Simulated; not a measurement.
# What PBEsol and HSE06 cost for Zn7Ga16O32

The system is a supercell of composition Zn7Ga16O32 with a charge of −2 per cell. A run at the HSE06 level (55 atoms, 1×1×1 shifted k mesh) needed 11 s, on one NVIDIA GB200 GPU and 8 threads of an Arm Neoverse V2.

Cell: 55 atoms, edges of 8.340 Å, angles of 90°, 10.55 Å³ per atom. Single point with forces, populations and analysis of states, run with an electronic-structure code. Settings: plane waves to 420 eV with PAW; a 1×1×1 shifted k mesh; no spin polarisation; symmetry off. HSE06 took 11 s on one NVIDIA GB200 GPU and 8 threads of an Arm Neoverse V2. Result: gap 5.40 eV, largest force 0.347 eV/Å.

Starting cell: 55 atoms, edges of 8.340 Å, angles of 90°, 10.55 Å³ per atom. Its atoms' positions may differ from those above. Relaxation of the atoms, run with an electronic-structure code. Further output: populations. Settings: plane waves to 420 eV with PAW; a 1×1×1 shifted k mesh; no spin polarisation; symmetry off. PBEsol took 2.8 s on one NVIDIA GB200 GPU and 8 threads of an Arm Neoverse V2. Result: gap 3.48 eV.

The HSE06 run was launched with `dft run in.yaml --threads 8 --pin off --max-ram 118750MiB --runs-dir r --events-out ev --progress --plain --backend cuda --devices 0, --max-vram 170GiB`.

Times are wall-clock times, each measured once on a host shared with other jobs, which makes it rough. Other jobs may have used the GPU too. The program was a development build of December 2026, and later builds may differ in speed. Gaps lie between the cell's highest filled and lowest empty level on the k mesh. The 1×1×1 mesh is coarse, and a denser one would cost more. Results belong to these settings; their convergence is not shown here.
